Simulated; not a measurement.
Timings for SiPF3: r²SCAN, MP2 and more

SiPF3 (SMILES F[P+](F)(F)[Si-]) has 5 atoms, and is taken here as neutral and with spin multiplicity 1. A geometry optimisation at the MP2/aug-cc-pV(T+d)Z level (248 basis functions) finished in 4.6 min, on 4 threads of an Arm Neoverse N1. Every run below took under five minutes.

Neighbour distances at the start: Si–P 2.21 Å, P–F 1.54 to 1.57 Å. Geometry optimisations, computed with an electronic-structure code. Settings: aug-cc-pV(T+d)Z (248 functions).

Method  Energy (hartree)  Correlation energy (hartree)  Dipole (D)  Wall time  Hardware                                        Notes
r²SCAN  −930.35544        –                             0.49        45 s       4 threads, Intel Xeon 6975P-C (Granite Rapids)
B3LYP   −930.56177        –                             0.77        60 s       4 threads, Intel Xeon 6975P-C (Granite Rapids)
PBE0    −929.99241        –                             0.51        41 s       4 threads, Intel Xeon 6975P-C (Granite Rapids)
MP2     −929.15592        −1.01770                      –           4.6 min    4 threads, Arm Neoverse N1                      13 frozen orbitals

No ratio to r²SCAN is drawn for B3LYP, PBE0 or MP2, because of different hardware or possibly different numbers of steps.

The MP2 run was launched with:
    dft run input.yaml --threads 4 --pin off --max-ram 8192MiB --backend cpu --events-out ev --progress --plain --runs-dir out

Each time is the wall time of a single run on a host shared with other jobs, which makes it rough. The times of the program are those of a development build of December 2026. Unless noted, its times include a search for a lower state from other starts. The results hold for the settings shown, and need not be converged.
